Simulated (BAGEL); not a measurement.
# Timings for C2H2BrS: HF, B3LYP and more

C2H2BrS (SMILES C=C([S-])Br) has 6 atoms, and is taken here with a charge of −1 and with spin multiplicity 1. A run at the B3LYP/cc-pVDZ level (83 basis functions) took 17 s in BAGEL, on 1 thread of an Arm Neoverse V1. Every run below took under a minute.

Neighbour distances: C–Br 2.10 Å, C–S 1.65 Å, C–C 1.33 Å, C–H 1.08 Å. Single points, computed with BAGEL 1.2.2. Settings: cc-pVDZ (83 functions); density fitting with qzvpp-jkfit. Each run used 1 thread of an Arm Neoverse V1.
- HF: 2.5 s; energy −3046.81945 hartree, HOMO–LUMO gap 10.92 eV
- B3LYP: 17 s; energy −3049.81166 hartree, HOMO–LUMO gap 4.50 eV
- PBE0: 27 s; energy −3049.23798 hartree, HOMO–LUMO gap 4.93 eV

No ratio to HF is drawn for B3LYP or PBE0, because of a very short run.

The B3LYP run was launched with `BAGEL_NUM_THREADS=1 BAGEL input.json > input.out`.

Each time is the wall time of a single run on a shared host, where other jobs can slow it. Results belong to these settings; their convergence is not shown here.
